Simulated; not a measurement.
# Al4As4: results and run times by method

Al4As4 has 8 atoms, and is taken here with a charge of −1 and with spin multiplicity 2. A run at the PBE0-D4/def2-SVP level (200 basis functions) finished in 18 s, on 4 threads of an Arm Neoverse V2.

Neighbour distances: Al–As 2.30 Å, Al–Al 2.90 Å. Single points, run with an electronic-structure code. Settings: def2-SVP (200 functions); unrestricted; no search from other starts. Each one ran with 4 threads of an Arm Neoverse V2.
- PBE-D4 (started from an earlier run): 10 s; energy −9910.24281 hartree
- PBE0-D4: 18 s; energy −9910.58120 hartree

No ratio is drawn from the two times, since the runs differ in settings.

The PBE0-D4 run was launched with `dft run in.yaml --threads 4 --pin off --events-out ev --progress --plain --max-ram 4787MiB`.

Times are wall-clock times, each measured once on a host shared with other jobs, which makes it rough. The program was a development build of December 2026, and later builds may differ in speed. The results hold for the settings shown, and need not be converged.
